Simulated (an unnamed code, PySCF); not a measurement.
Timings for C4H3FS: r²SCAN, CCSD(T) and more

C4H3FS (SMILES FC=CC=C=S) has 9 atoms, and is taken here as neutral and with spin multiplicity 1. A run at the CCSD(T)/def2-SVP level (103 basis functions) finished in 18 s in the unnamed code, on 2 threads of an Intel Xeon at 2.7 GHz.

Neighbour distances: C–S 1.56 Å, C–F 1.34 Å, C–C 1.33 to 1.45 Å, C–H 1.09 to 1.10 Å. Single points, computed with the unnamed code. Hardware for each run: 2 threads of an Intel Xeon at 2.7 GHz.

Method   Basis                       Energy (hartree)  Correlation energy (hartree)  Wall time  Notes
MP2      def2-TZVPP (239 functions)  −651.25516        −1.03657                      15 s       10 frozen orbitals
CCSD(T)  def2-SVP (103 functions)    −650.68029        −0.89790                      18 s       10 frozen orbitals

No cost ratio is given, since the runs differ in settings.

Another geometry was used too. Neighbour distances: C–S 1.56 Å, C–F 1.33 Å, C–C 1.32 to 1.45 Å, C–H 1.09 to 1.10 Å. TDDFT calculation with polarisability, run with PySCF 2.14.0 (with in-house routines). Settings: def2-SVPD (154 functions); density fitting; continuum solvent, dimethylsulfoxide; PBE0 (6 singlets). Result: lowest singlet excitation 2.14 eV, HOMO–LUMO gap 3.76 eV.

Another geometry was used too. Neighbour distances: C–S 1.55 Å, C–F 1.34 Å, C–C 1.31 to 1.44 Å, C–H 1.08 Å. Single point, computed with the unnamed code. Settings: def2-SVP (103 functions); no search from other starts. r²SCAN-D4 took 2.1 s on 2 threads of an Intel Xeon at 2.7 GHz. Result: energy −651.71504 hartree.

The CCSD(T)/def2-SVP run was launched with:
    dft run input.yaml --threads 2 --pin off --max-ram 4350MiB --events-out events.jsonl --progress --plain --runs-dir runs

Each time is the wall time of a single run on a host shared with other jobs, which makes it rough. The times of the unnamed code are those of a development build of December 2026. Unless noted, its times include a search for a lower state from other starts. Results belong to these settings; their convergence is not shown here.
